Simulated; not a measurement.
How long does CCSD(T) take for C4HClN2S?

C4HClN2S (SMILES N#Cc1ncc(Cl)s1) has 9 atoms, and is taken here as neutral and with spin multiplicity 1. A run at the CCSD(T)/def2-SVP level (125 basis functions) finished in 35 s, on 2 threads of an Intel Xeon at 2.7 GHz.

Neighbour distances include: C–Cl 1.70 Å, C–S 1.72 to 1.74 Å, C–N 1.16 to 1.35 Å, C–C 1.38 to 1.42 Å. Single points, computed with an electronic-structure code. Each one ran with 2 threads of an Intel Xeon at 2.7 GHz.

Method   Basis                       Energy (hartree)  Correlation energy (hartree)  Wall time  Notes
MP2      def2-TZVPP (284 functions)  −1119.41398       −1.35943                      18 s       16 frozen orbitals
CCSD(T)  def2-SVP (125 functions)    −1118.62084       −1.16697                      35 s       16 frozen orbitals

No ratio is drawn from the two times, since the runs differ in settings.

Another geometry was used too. Neighbour distances include: C–Cl 1.70 Å, C–S 1.73 to 1.76 Å, C–N 1.15 to 1.34 Å, C–C 1.37 to 1.40 Å. Single point, computed with an electronic-structure code. Settings: def2-SVP (125 functions); no search from other starts. r²SCAN-D4 took 3.9 s on 2 threads of an Intel Xeon at 2.7 GHz. Result: energy −1120.21849 hartree, HOMO–LUMO gap 3.75 eV.

The CCSD(T)/def2-SVP run was launched with:
    dft run input.yaml --threads 2 --pin off --max-ram 5220MiB --events-out events.jsonl --progress --plain --runs-dir runs

Each time is the wall time of a single run on a shared host, where other jobs can slow it. The program was a development build of December 2026, and later builds may differ in speed. Unless noted, its times include a search for a lower state from other starts. Results belong to these settings; their convergence is not shown here.
